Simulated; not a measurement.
# InBiSe4 at 2 levels of theory: results, times and hardware

The system is a crystal of composition InBiSe4. A run at the r²SCAN level (6 atoms, 12×12×4 k mesh) finished in 61 s, on 1 thread of an Intel Xeon Platinum 8259CL (Cascade Lake). Every run below took under five minutes.

Cell: 6 atoms, space group P-3m1, edges of 4.139, 4.139 and 10.621 Å, angles of 90°, 90° and 120°, 26.27 Å³ per atom. Single points with forces and stress, run with an electronic-structure code. Settings: a 12×12×4 k mesh; no spin polarisation. Hardware for each run: 1 thread of an Intel Xeon Platinum 8259CL (Cascade Lake).

| Method | Basis | Gap (eV) | Pressure (GPa) | Largest force (eV/Å) | Wall time | Notes |
| --- | --- | --- | --- | --- | --- | --- |
| PBE | PAW, 420 eV | none | 0.0 | 0.007 | 2.7 min | also bands on a path, DOS, Bader charges, populations and fields on a grid |
| r²SCAN | PAW, 500 eV | none | −1.5 | 0.274 | 61 s |  |

No ratio is drawn from the two times, since the runs differ in settings.

The r²SCAN run was launched with `dft run input.yaml --threads 1 --pin off --max-ram 2560MiB --backend cpu --events-out ev --progress --plain --runs-dir out`.

Each time is the wall time of a single run on a host shared with other jobs, which makes it rough. The times of the program are those of a development build of December 2026. The results hold for the settings shown, and need not be converged.
